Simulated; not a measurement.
# Timings for LiZnPO4: PBE and r²SCAN

The system is a periodic cell of composition LiZnPO4. A run at the r²SCAN level (42 atoms, 4×4×4 k mesh) finished in 92 s, on 4 threads of an AMD EPYC 7B13 (Zen 3). Every run below took under five minutes.

Starting cell: 42 atoms, space group R3, edges of 8.432 Å, angles of 107.8°, 11.61 Å³ per atom. Relaxation of the atoms, computed with an electronic-structure code. Further output: populations and field gradients. Settings: plane waves to 420 eV with PAW; a 4×4×4 k mesh; no spin polarisation. PBE took 2.5 min on 4 threads of an AMD EPYC 7B13 (Zen 3). Result: gap 4.31 eV.

Cell: 42 atoms, space group R3, edges of 8.432 Å, angles of 107.8°, 11.61 Å³ per atom. Single point with forces, stress, populations, fields on a grid and field gradients, computed with an electronic-structure code. Settings: plane waves to 500 eV with PAW; a 4×4×4 k mesh; no spin polarisation. r²SCAN took 92 s on 4 threads of an AMD EPYC 7B13 (Zen 3). Result: gap 4.87 eV, pressure −1.6 GPa, largest force 0.510 eV/Å.

The forces show that the atoms are well away from equilibrium.

The r²SCAN run was launched with `dft run input.yaml --threads 4 --pin off --max-ram 8192MiB --backend cpu --events-out ev --progress --plain --runs-dir out`.

Each time is the wall time of a single run on a shared host, where other jobs can slow it. The program was a development build of December 2026, and later builds may differ in speed. Gaps are read on the k mesh, which can miss the band edges. The results hold for the settings shown, and need not be converged.
